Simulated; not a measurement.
# Timings for BaV2Co3H2O10: PBE and r²SCAN

The system is a crystal of composition BaV2Co3H2O10. A run at the r²SCAN level (18 atoms, 5×5×5 k mesh) finished in 8.0 s, on 6 threads of an AMD EPYC 9R45 (Zen 5). Every run below took under ten seconds.

Cell: 18 atoms, space group R-3m, edges of 7.795 Å, angles of 44.6°, 11.82 Å³ per atom. Single points with forces and stress, run with an electronic-structure code. Settings: a 5×5×5 k mesh; no spin polarisation. Each one ran with 6 threads of an AMD EPYC 9R45 (Zen 5).

| Method | Basis | Gap (eV) | Pressure (GPa) | Largest force (eV/Å) | Wall time | Notes |
| --- | --- | --- | --- | --- | --- | --- |
| PBE | PAW (an earlier set), 420 eV | none | 2.6 | 15.733 | 3.4 s |  |
| r²SCAN | PAW (an earlier set), 500 eV | none | −1.8 | 15.459 | 8.0 s | also fields on a grid |

No ratio is drawn from the two times, since the runs differ in settings. The forces show that the atoms are well away from equilibrium.

The r²SCAN run was launched with `dft run input.yaml --threads 6 --pin off --max-ram 14336MiB --backend cpu --events-out ev --progress --plain --runs-dir out`.

Times are wall-clock times, each measured once on a host shared with other jobs, which makes it rough. The times of the program are those of a development build of December 2026. Results belong to these settings; their convergence is not shown here.
